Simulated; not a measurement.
# What PBE and RPA@PBE cost for C10H4Cl3F17Si

C10H4Cl3F17Si (SMILES FC(F)(F)C(F)(F)C(F)(F)C(F)(F)C(F)(F)C(F)(F)C(F)(F)C(F)(F)CC[Si](Cl)(Cl)Cl) has 35 atoms, and is taken here as neutral and with spin multiplicity 1. A run at the RPA@PBE/def2-SVP level (470 basis functions) needed 7.0 s, on one NVIDIA H100 GPU and 2 threads of an AMD EPYC 7R13 (Zen 3), building on an earlier run. Every run below took under a minute.

Neighbour distances include: Si–Cl 2.06 to 2.07 Å, Si–C 1.88 Å, C–F 1.34 to 1.37 Å, C–C 1.52 to 1.57 Å. Single points, run with an electronic-structure code. Settings: no search from other starts. Each one ran with one NVIDIA H100 GPU and 2 threads of an AMD EPYC 7R13 (Zen 3).

| Method | Basis | Energy (hartree) | Correlation energy (hartree) | HOMO–LUMO gap (eV) | Dipole (D) | Wall time | Notes |
| --- | --- | --- | --- | --- | --- | --- | --- |
| PBE-D4 | def2-TZVP (1009 functions) | −3749.29898 | – | 6.34 | 2.61 | 7.5 s | density fitting; started from an earlier run; also forces |
| revPBE-D4 | def2-TZVP (1009 functions) | −3751.11316 | – | 6.46 | – | 7.0 s | density fitting; started from an earlier run |
| B97M-V | def2-TZVP (1009 functions) | −3751.00065 | – | 7.12 | – | 14 s | density fitting; started from an earlier run |
| r²SCAN-D4 | def2-TZVP (1009 functions) | −3751.03921 | – | 6.93 | 2.72 | 9.1 s | density fitting; started from an earlier run; also forces |
| HF | 6-31G (303 functions) | −3738.11961 | – | 15.56 | – | 3.0 s |  |
| B3LYP-D4 | 6-31G (303 functions) | −3750.40536 | – | 7.94 | – | 4.7 s |  |
| PBE0-D4 | def2-TZVP (1009 functions) | −3749.43196 | – | 8.82 | – | 7.5 s | density fitting; started from an earlier run |
| r²SCANh-D4 | def2-TZVP (1009 functions) | −3750.91576 | – | 7.83 | – | 8.0 s | density fitting; started from an earlier run |
| MP2 | def2-SVP (470 functions) | −3741.76732 | −4.92143 | – | – | 7.0 s | 47 frozen orbitals; started from an earlier run |
| RPA@PBE | def2-SVP (470 functions) | −3743.83700 | −7.29572 | – | – | 7.0 s | 47 frozen orbitals; started from an earlier run |

No ratio to PBE-D4/def2-TZVP is drawn for the higher levels, because of different settings or a start from an earlier run.

The RPA@PBE/def2-SVP run was launched with `dft run in.yaml --threads 2 --pin off --events-out ev --progress --plain --max-ram 22528MiB --backend cuda --devices 0, --max-vram 18GiB`.

Times are wall-clock times, each measured once on a host shared with other jobs, which makes it rough. Other jobs may have used the GPU too. The times of the program are those of a development build of December 2026. Results belong to these settings; their convergence is not shown here.
